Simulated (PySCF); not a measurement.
# The cost of calculations on C6H6F3N

C6H6F3N (SMILES FC(F)=C(F)C1C=CCN1) has 16 atoms, and is taken here as neutral and with spin multiplicity 1. An NMR calculation at the PBE0/pcSseg-1 level (200 basis functions) took 30 s in PySCF, on 1 thread of an Arm Neoverse V1. Every run below took under a minute.

Neighbour distances include: C–F 1.32 to 1.35 Å, C–N 1.46 Å, C–C 1.32 to 1.51 Å, N–H 1.01 Å. NMR calculations, run with PySCF 2.14.0 (with in-house routines). Settings: pcSseg-1 (200 functions); density fitting. Each one ran with 1 thread of an Arm Neoverse V1.

| Method | Mean C shielding (ppm) | Mean H shielding (ppm) | HOMO–LUMO gap (eV) | Wall time |
| --- | --- | --- | --- | --- |
| OPBE | 73.2 | 27.14 | 4.40 | 45 s |
| PBE0 | 67.3 | 27.25 | 6.78 | 30 s |

On like hardware and at like settings, PBE0 took about 0.65 times as long as OPBE. A ratio under one can come from fewer iterations or a quieter host.

Times are wall-clock times, each measured once on a shared host, where other jobs can slow it. The results hold for the settings shown, and need not be converged.
